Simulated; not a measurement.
# How long does PBE0 take for As6O8?

As6O8 has 14 atoms, and is taken here as neutral and with spin multiplicity 1. A run at the PBE0-D4/def2-SVP level (304 basis functions) needed 29 s, on 4 threads of an Arm Neoverse V1, building on an earlier run. Every run below took under a minute.

Neighbour distances: As–As 2.59 to 2.95 Å, As–O 1.63 to 2.10 Å. Single points, run with an electronic-structure code. Settings: def2-SVP (304 functions); no search from other starts; started from an earlier run. Each one ran with 4 threads of an Arm Neoverse V1.
- PBE-D4 (also forces): 14 s; energy −14012.59091 hartree, HOMO–LUMO gap 2.79 eV, dipole 2.73 D
- r²SCAN-D4: 24 s; energy −14014.82249 hartree, HOMO–LUMO gap 3.12 eV
- PBE0-D4: 29 s; energy −14012.87577 hartree, HOMO–LUMO gap 4.64 eV

No ratio to PBE-D4 is drawn for r²SCAN-D4 or PBE0-D4, since the runs differ in settings.

The PBE0-D4 run was launched with `dft run in.yaml --threads 4 --pin off --events-out ev --progress --plain --max-ram 6963MiB`.

Times are wall-clock times, each measured once on a host shared with other jobs, which makes it rough. The program was a development build of December 2026, and later builds may differ in speed. Results belong to these settings; their convergence is not shown here.
